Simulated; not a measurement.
How long does r²SCAN take for C4H3N3S?

C4H3N3S (SMILES Cc1snnc1C#N) has 11 atoms, and is taken here as neutral and with spin multiplicity 1. A run at the r²SCAN-D4/def2-SVP level (131 basis functions) needed 1.9 s, on 4 threads of an Arm Neoverse V1. Every run below took under ten seconds.

Neighbour distances include: N–S 1.67 Å, C–S 1.72 Å, N–N 1.25 Å, C–N 1.15 to 1.35 Å. Single points, run with an electronic-structure code. Hardware for each run: 4 threads of an Arm Neoverse V1.

Method     Basis                     Energy (hartree)  Wall time  Notes
r²SCAN-D4  def2-SVP (131 functions)  −716.05147        1.9 s      no search from other starts
HF         STO-3G (47 functions)     −705.70195        0.20 s

No ratio is drawn from the two times, since the runs differ in settings.

The r²SCAN-D4/def2-SVP run was launched with:
    dft run input.yaml --threads 4 --pin off --max-ram 7830MiB --events-out events.jsonl --progress --plain --runs-dir runs

Each time is the wall time of a single run on a shared host, where other jobs can slow it. The times of the program are those of a development build of December 2026. Unless noted, its times include a search for a lower state from other starts. The results hold for the settings shown, and need not be converged.
